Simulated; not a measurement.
# The cost of calculations on Te4

Te4 has 4 atoms, and is taken here with a charge of +1 and with spin multiplicity 2. A run at the CCSD(T)/def2-SVP level (104 basis functions) finished in 58 s, on 4 threads of an Arm Neoverse N1, building on an earlier run.

Neighbour distances: Te–Te 2.81 Å. Single points, run with an electronic-structure code. Settings: unrestricted; no search from other starts; core potential. Each one ran with 4 threads of an Arm Neoverse N1.
- PBE-D4 (def2-TZVP, 200 functions; started from an earlier run): 8.0 s; energy −1071.92984 hartree
- r²SCAN-D4 (def2-TZVP, 200 functions; started from an earlier run): 18 s; energy −1072.34878 hartree
- PBE0-D4 (def2-TZVP, 200 functions): 18 s; energy −1071.97872 hartree
- CCSD(T) (def2-SVP, 104 functions; 16 frozen orbitals; started from an earlier run): 58 s; energy −1068.28430 hartree, correlation energy −0.50483 hartree

No ratio to PBE-D4/def2-TZVP is drawn for r²SCAN-D4/def2-TZVP, PBE0-D4/def2-TZVP or CCSD(T)/def2-SVP, because of different settings or a start from an earlier run. The T1 diagnostic reaches 0.056, so coupled cluster is less dependable here than usual.

The CCSD(T)/def2-SVP run was launched with `dft run in.yaml --threads 4 --pin off --events-out ev --progress --plain --max-ram 8704MiB`.

Each time is the wall time of a single run on a shared host, where other jobs can slow it. The program was a development build of December 2026, and later builds may differ in speed. Results belong to these settings; their convergence is not shown here.
